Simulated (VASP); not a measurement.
# The cost of calculations on Si12H4O4

The system is a slab of composition Si12H4O4. A run at the HSE06 level (20 atoms, 4×3×1 k mesh) took 27 min in VASP, on one NVIDIA H100 GPU and 4 MPI ranks on an AMD EPYC 7R13 (Zen 3).

Cell: 20 atoms, edges of 3.842, 5.433 and 25.104 Å, angles of 90°. Single points with forces and stress, run with VASP 6.6.1. Settings: plane waves to 520 eV with PAW (H, O, Si); no spin polarisation.
- PBEsol (6×4×1 mesh): 11 min with 1 MPI rank on an AMD EPYC (Zen 5); gap 0.78 eV, largest force 0.123 eV/Å
- HSE06 (4×3×1 mesh; PRECFOCK = Fast): 27 min on one NVIDIA H100 GPU and 4 MPI ranks on an AMD EPYC 7R13 (Zen 3); gap 1.57 eV, largest force 0.682 eV/Å

No cost ratio is given, since the runs differ in hardware and settings. The time of HSE06 includes a first step with PBE, which took 60 s. A busy host probably lengthened the run of HSE06.

Each step of the HSE06 run was launched with `mpirun -np 4 vasp_std > vasp.out`.

Each time is the wall time of a single run on a shared host, where other jobs can slow it. Other jobs may have used the GPU too. Gaps lie between the cell's highest filled and lowest empty level on the k mesh. Results belong to these settings; their convergence is not shown here.
